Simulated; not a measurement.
Timings for Ga3P2N: PBE, HSE06 and more

The system is a crystal of composition Ga3P2N. A run at the HSE06 level (6 atoms, 6×6×6 k mesh) finished in 4.6 min, on 4 threads of an Arm Neoverse V2.

Cell: 6 atoms, space group Imm2, edges of 6.304 Å, angles of 146.5°, 59.5° and 132.3°, 16.88 Å³ per atom. Single points with forces and stress, computed with an electronic-structure code. Settings: no spin polarisation. Each run used 4 threads of an Arm Neoverse V2.

Method  Basis        k mesh  Gap (eV)  Pressure (GPa)  Largest force (eV/Å)  Wall time  Notes
PBE     PAW, 420 eV  6×6×6   0.35      3.2             0.096                 4.1 s
r²SCAN  PAW, 500 eV  8×8×8   0.69      0.0             0.004                 20 s       also bands on a path
HSE06   PAW, 420 eV  6×6×6   1.16      0.4             0.088                 4.6 min    also bands on a path and fields on a grid
PBE0    PAW, 420 eV  6×6×6   1.80      0.2             0.078                 4.6 min    also bands on a path

No ratio to PBE is drawn for r²SCAN, HSE06 or PBE0, since the runs differ in settings. From PBE to HSE06 the gap goes from 0.35 to 1.16 eV.

Starting cell: 6 atoms, space group Imm2, edges of 6.367 Å, angles of 146.5°, 59.6° and 132.3°, 17.41 Å³ per atom. Relaxation of cell and atoms, computed with an electronic-structure code. Further output: fields on a grid. Settings: plane waves to 500 eV with PAW; an 8×8×8 k mesh; no spin polarisation. r²SCAN took 90 s on 4 threads of an Arm Neoverse V2. Result: relaxed volume 16.88 Å³/atom, gap 0.69 eV.

The HSE06 run was launched with:
    dft run input.yaml --threads 4 --pin off --max-ram 6451MiB --backend cpu --events-out ev --progress --plain --runs-dir out

Times are wall-clock times, each measured once on a host shared with other jobs, which makes it rough. The times of the program are those of a development build of December 2026. Gaps are read on the k mesh, which can miss the band edges. The results hold for the settings shown, and need not be converged.
